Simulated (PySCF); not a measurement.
# Timings for C4H11ClSi: KT2 and PBE0

C4H11ClSi (SMILES C[SiH2]C(C)CCl) has 17 atoms, and is taken here as neutral and with spin multiplicity 1. An NMR calculation at the PBE0/pcSseg-1 level (171 basis functions) took 43 s in PySCF, on 1 thread of an Arm Neoverse N1.

Neighbour distances include: C–Cl 1.80 Å, Si–C 1.88 to 1.91 Å, C–C 1.52 to 1.53 Å, Si–H 1.49 to 1.50 Å. NMR calculations, computed with PySCF 2.14.0 (with in-house routines). Settings: pcSseg-1 (171 functions); density fitting. Hardware for each run: 1 thread of an Arm Neoverse N1.
- KT2: 50 s; mean C shielding 160.3 ppm, mean H shielding 29.23 ppm, HOMO–LUMO gap 6.65 eV
- PBE0 (continuum solvent, chloroform; also field gradients): 43 s; mean C shielding 163.0 ppm, mean H shielding 29.33 ppm, HOMO–LUMO gap 9.03 eV

No ratio is drawn from the two times, since the runs differ in settings.

Times are wall-clock times, each measured once on a host shared with other jobs, which makes it rough. The results hold for the settings shown, and need not be converged.
